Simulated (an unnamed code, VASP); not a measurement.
# Ga2BiP at 3 levels of theory: results, times and hardware

The system is a crystal of composition Ga2BiP. A run at the HSE06 level (4 atoms, 4×4×4 k mesh) took 59 min in VASP, with 4 MPI ranks on an Intel Xeon Platinum 8375C (Ice Lake).

Cell: 4 atoms, space group R3m, edges of 7.274 Å, angles of 33.3°, 25.80 Å³ per atom. Single points with forces and stress, computed with VASP 6.6.1. Settings: no spin polarisation.
- PBE (plane waves to 500 eV with PAW (Bi_d, Ga_d, P); 6×6×6 mesh): 2.6 min with 1 MPI rank on an Intel Xeon (Emerald Rapids); no gap, pressure 2.2 GPa, largest force 0.133 eV/Å
- r²SCAN (plane waves to 550 eV with PAW (Bi_d, Ga_d, P); 6×6×6 mesh): 10 min with 1 MPI rank on an Intel Xeon (Emerald Rapids); no gap, pressure 0.0 GPa, largest force 0.010 eV/Å
- HSE06 (plane waves to 400 eV with PAW (Bi_d, Ga_d, P); 4×4×4 mesh; also fields on a grid): 59 min with 4 MPI ranks on an Intel Xeon Platinum 8375C (Ice Lake); no gap, pressure 0.3 GPa, largest force 0.164 eV/Å

No ratio to PBE is drawn for r²SCAN or HSE06, since the runs differ in hardware or settings. The times of r²SCAN and HSE06 include a first step with PBE, which took 2.6 min and 20 s.

Starting cell: 4 atoms, space group R3m, edges of 7.417 Å, angles of 32.9°, 26.85 Å³ per atom. Relaxation of cell and atoms, computed with the unnamed code. Settings: plane waves to 500 eV with PAW; a 6×6×6 k mesh; no spin polarisation; r²SCAN. Result: relaxed volume 25.80 Å³/atom, no gap.

Each step of the HSE06 run was launched with `mpirun -np 4 vasp_std > vasp.out`.

Each time is the wall time of a single run on a shared host, where other jobs can slow it. Results belong to these settings; their convergence is not shown here.
